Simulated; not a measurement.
# What PBE and CCSD(T) cost for Si2N2H8O

Si2N2H8O (SMILES N[SiH2]O[SiH2]N) has 13 atoms, and is taken here as neutral and with spin multiplicity 1. A run at the CCSD(T)/def2-TZVPP level (289 basis functions) took 4.2 s, on one NVIDIA H100 GPU and 2 threads of an AMD EPYC 7R13 (Zen 3). Every run below took under ten seconds.

Neighbour distances: Si–O 1.64 Å, Si–N 1.71 Å, Si–H 1.48 Å, N–H 1.01 Å. Single points, run with an electronic-structure code. Hardware for each run: one NVIDIA H100 GPU and 2 threads of an AMD EPYC 7R13 (Zen 3).

| Method | Basis | Energy (hartree) | Correlation energy (hartree) | HOMO–LUMO gap (eV) | Dipole (D) | Wall time | Notes |
| --- | --- | --- | --- | --- | --- | --- | --- |
| PBE-D4 | def2-TZVPP (289 functions) | −768.26710 | – | 5.74 | 2.46 | 4.2 s | also forces |
| r²SCAN-D4 | def2-TZVPP (289 functions) | −768.63962 | – | 6.66 | 2.46 | 2.7 s | also forces |
| B3LYP-D4 | def2-TZVPP (289 functions) | −768.85626 | – | 7.45 | 2.41 | 2.9 s | also forces |
| PBE0-D4 | def2-TZVPP (289 functions) | −768.33799 | – | 8.01 | – | 2.7 s |  |
| ωB97X-V | def2-TZVPP (289 functions) | −768.63833 | – | 12.35 | – | 2.8 s |  |
| B2PLYP | def2-TZVPP (289 functions) | −768.41496 | – | – | – | 3.1 s | 13 frozen orbitals |
| MP2 | def2-QZVPP (551 functions) | −767.57785 | −0.98092 | – | – | 3.3 s | 13 frozen orbitals |
| CCSD(T) | def2-TZVPP (289 functions) | −767.55860 | −0.99072 | – | – | 4.2 s | 13 frozen orbitals |

No ratio to PBE-D4/def2-TZVPP is drawn for the higher levels, because of different settings or a GPU on a shared host.

The CCSD(T)/def2-TZVPP run was launched with `dft run in.yaml --threads 2 --pin off --events-out ev --progress --plain --max-ram 32768MiB --backend cuda --devices 0, --max-vram 18GiB`.

Times are wall-clock times, each measured once on a host shared with other jobs, which makes it rough. Other jobs may have used the GPU too. The times of the program are those of a development build of December 2026. Unless noted, its times include a search for a lower state from other starts. Results belong to these settings; their convergence is not shown here.
